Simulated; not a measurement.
What PBE and RPA@PBE cost for C7H6MoO5Se

C7H6MoO5Se has 20 atoms, and is taken here as neutral and with spin multiplicity 3, which need not be its ground state. A run at the RPA@PBE/def2-TZVP level (496 basis functions) finished in 12 s, on one NVIDIA H100 GPU and 2 threads of an AMD EPYC 7R13 (Zen 3), building on an earlier run.

Neighbour distances: Mo–C 2.02 to 2.04 Å, C–Se 1.95 Å, C–O 1.15 to 1.16 Å, C–H 1.10 Å. No bond of normal length joins C5MoO5 and C2H6Se, which come within 2.55 Å. Single points, run with an electronic-structure code. Settings: unrestricted; no search from other starts. Each one ran with one NVIDIA H100 GPU and 2 threads of an AMD EPYC 7R13 (Zen 3).

Method     Basis                      Energy (hartree)  Correlation energy (hartree)  Wall time  Notes
LDA        def2-TZVP (496 functions)  −3107.93048       –                             8.5 s      density fitting; core potential; started from an earlier run
PBE-D4     def2-TZVP (496 functions)  −3115.58564       –                             11 s       density fitting; core potential; started from an earlier run
r²SCAN-D4  def2-TZVP (496 functions)  −3116.30153       –                             14 s       density fitting; core potential; started from an earlier run
HF         STO-3G (111 functions)     −6943.99661       –                             3.4 s
PBE0-D4    def2-TZVP (496 functions)  −3115.58063       –                             12 s       density fitting; core potential; started from an earlier run
B2PLYP     def2-TZVP (496 functions)  −3115.64311       –                             17 s       21 frozen orbitals; density fitting; core potential; started from an earlier run
MP2        def2-TZVP (496 functions)  −3113.55741       −2.99218                      9.1 s      21 frozen orbitals; core potential; started from an earlier run
RPA@PBE    def2-TZVP (496 functions)  −3114.81631       −4.46434                      12 s       21 frozen orbitals; core potential; started from an earlier run

No ratio to PBE-D4/def2-TZVP is drawn for the higher levels, because of different settings or a start from an earlier run.

The RPA@PBE/def2-TZVP run was launched with:
    dft run in.yaml --threads 2 --pin off --events-out ev --progress --plain --max-ram 22528MiB --backend cuda --devices 0, --max-vram 18GiB

Each time is the wall time of a single run on a host shared with other jobs, which makes it rough. Other jobs may have used the GPU too. The program was a development build of December 2026, and later builds may differ in speed. The results hold for the settings shown, and need not be converged.
